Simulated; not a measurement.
W3O5: results and run times by method

W3O5 has 8 atoms, and is taken here as neutral and with spin multiplicity 1. A run at the CCSD(T)/def2-SVP level (166 basis functions) finished in 4.2 min, on 4 threads of an Arm Neoverse V1, building on an earlier run. Every run below took under five minutes.

Neighbour distances: W–W 2.39 to 2.80 Å, W–O 1.73 to 2.14 Å. Single points, computed with an electronic-structure code. Settings: no search from other starts; core potential; started from an earlier run. Each run used 4 threads of an Arm Neoverse V1.

Method     Basis                      Energy (hartree)  Correlation energy (hartree)  HOMO–LUMO gap (eV)  Dipole (D)  Wall time  Notes
LDA        def2-TZVP (275 functions)  −574.93025        –                             1.41                –           2.9 s
PBE-D4     def2-TZVP (275 functions)  −577.61902        –                             1.48                3.23        6.5 s      also forces
B97M-V     def2-TZVP (275 functions)  −577.68417        –                             1.63                –           21 s
r²SCAN-D4  def2-TZVP (275 functions)  −577.76183        –                             1.80                –           10 s
HF         def2-TZVP (275 functions)  −573.68623        –                             7.92                –           17 s
PBE0-D4    def2-TZVP (275 functions)  −577.36843        –                             3.16                –           11 s
MP2        def2-TZVP (275 functions)  −576.21491        −2.52868                      –                   –           14 s       5 frozen orbitals
CCSD(T)    def2-SVP (166 functions)   −575.20500        −2.06574                      –                   –           4.2 min    5 frozen orbitals

No ratio to PBE-D4/def2-TZVP is drawn for the higher levels, since the runs differ in settings. The T1 diagnostic reaches 0.061, so coupled cluster is less dependable here than usual.

The CCSD(T)/def2-SVP run was launched with:
    dft run in.yaml --threads 4 --pin off --events-out ev --progress --plain --max-ram 4787MiB

Times are wall-clock times, each measured once on a host shared with other jobs, which makes it rough. The program was a development build of December 2026, and later builds may differ in speed. The results hold for the settings shown, and need not be converged.
